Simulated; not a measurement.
# Timings for Mg3Fe: PBE and r²SCAN

The system is a crystal of composition Mg3Fe. A relaxation of cell and atoms at the r²SCAN level (4 atoms, 12×12×12 k mesh) took 3.4 min, on 1 thread of an Intel Xeon Platinum 8375C (Ice Lake). Every run below took under five minutes.

Starting cell: 4 atoms, space group Pm-3m, edges of 4.179 Å, angles of 90°, 18.25 Å³ per atom. Relaxations of cell and atoms, run with an electronic-structure code. Further output: populations. Settings: a 12×12×12 k mesh; spin-polarised. Each run used 1 thread of an Intel Xeon Platinum 8375C (Ice Lake).

| Method | Basis | Relaxed volume (Å³/atom) | Gap (eV) | Net moment (μB) | Wall time |
| --- | --- | --- | --- | --- | --- |
| PBE | PAW, 420 eV | 18.40 | none | 2.20 | 85 s |
| r²SCAN | PAW, 500 eV | 18.49 | none | 2.39 | 3.4 min |

No cost ratio is given, since the runs differ in settings.

The r²SCAN run was launched with `dft run input.yaml --threads 1 --pin off --max-ram 3072MiB --backend cpu --events-out ev --progress --plain --runs-dir out`.

Each time is the wall time of a single run on a shared host, where other jobs can slow it. The program was a development build of December 2026, and later builds may differ in speed. With spin, its times can include a search for a lower state. Some runs may not have reached the lowest state. The results hold for the settings shown, and need not be converged.
